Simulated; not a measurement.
What PBE and PBE0 cost for C2H6BF

C2H6BF has 10 atoms, and is taken here as neutral and with spin multiplicity 3, which need not be its ground state. A run at the PBE0-D4/def2-TZVP level (160 basis functions) finished in 1.6 s, on 4 threads of an Arm Neoverse V2.

Neighbour distances: B–F 1.34 Å, B–C 1.57 Å, C–H 1.10 to 1.11 Å. Single points, computed with an electronic-structure code. Settings: def2-TZVP (160 functions); unrestricted; no search from other starts. Each run used 4 threads of an Arm Neoverse V2.

Method     Energy (hartree)  Wall time  Notes
PBE-D4     −204.20769        1.3 s      started from an earlier run
r²SCAN-D4  −204.34568        2.6 s      started from an earlier run
PBE0-D4    −204.21775        1.6 s

No ratio to PBE-D4 is drawn for r²SCAN-D4 or PBE0-D4, because of different settings or a start from an earlier run.

The PBE0-D4 run was launched with:
    dft run in.yaml --threads 4 --pin off --events-out ev --progress --plain --max-ram 3916MiB

Times are wall-clock times, each measured once on a shared host, where other jobs can slow it. The times of the program are those of a development build of December 2026. The results hold for the settings shown, and need not be converged.
